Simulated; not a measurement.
# What LDA and CCSD(T) cost for C2H6SSi

C2H6SSi (SMILES SC1C[SiH2]1) has 10 atoms, and is taken here as neutral and with spin multiplicity 1. A run at the CCSD(T)/def2-TZVPP level (230 basis functions) finished in 33 s, on 2 threads of an AMD EPYC 9R45 (Zen 5). Every run below took under a minute.

Neighbour distances include: C–S 1.79 Å, Si–C 1.84 to 1.86 Å, C–C 1.55 Å, S–H 1.34 Å. Single points, run with an electronic-structure code. Each run used 2 threads of an AMD EPYC 9R45 (Zen 5).

| Method | Basis | Energy (hartree) | Correlation energy (hartree) | HOMO–LUMO gap (eV) | Dipole (D) | Wall time | Notes |
| --- | --- | --- | --- | --- | --- | --- | --- |
| LDA | def2-TZVPP (230 functions) | −764.22478 | – | 4.19 | – | 0.70 s |  |
| BLYP-D4 | def2-TZVPP (230 functions) | −767.47389 | – | 4.22 | – | 1.1 s |  |
| B97M-V | def2-TZVPP (230 functions) | −767.33910 | – | 4.70 | – | 4.0 s |  |
| r²SCAN-D4 | def2-TZVPP (230 functions) | −767.40909 | – | 4.73 | 1.50 | 2.4 s | also forces |
| HSE06-D4 | def2-TZVPP (230 functions) | −767.13976 | – | 5.45 | – | 1.8 s |  |
| PBE0-D4 | def2-TZVPP (230 functions) | −767.15930 | – | 6.22 | – | 1.6 s |  |
| ωB97X-V | def2-TZVPP (230 functions) | −767.38307 | – | 10.47 | – | 3.7 s |  |
| PBE-QIDH | def2-TZVPP (230 functions) | −766.96895 | – | – | – | 2.8 s | 12 frozen orbitals |
| MP2 | def2-QZVPP (434 functions) | −766.40248 | −0.68819 | – | – | 11 s | 12 frozen orbitals |
| RPA@PBE | def2-TZVPP (230 functions) | −766.74909 | −1.10707 | – | – | 2.5 s | 12 frozen orbitals |
| CCSD(T) | def2-TZVPP (230 functions) | −766.41260 | −0.72238 | – | – | 33 s | 12 frozen orbitals |

On like hardware and at like settings, PBE-QIDH/def2-TZVPP took about 2.4 times as long as BLYP-D4/def2-TZVPP, RPA@PBE/def2-TZVPP about 2.1 times and CCSD(T)/def2-TZVPP about 28 times. No ratio to BLYP-D4/def2-TZVPP is drawn for r²SCAN-D4/def2-TZVPP or MP2/def2-QZVPP, since the runs differ in settings.

The CCSD(T)/def2-TZVPP run was launched with `dft run in.yaml --threads 2 --pin off --events-out ev --progress --plain --max-ram 4352MiB`.

Each time is the wall time of a single run on a shared host, where other jobs can slow it. The program was a development build of December 2026, and later builds may differ in speed. Unless noted, its times include a search for a lower state from other starts. Results belong to these settings; their convergence is not shown here.
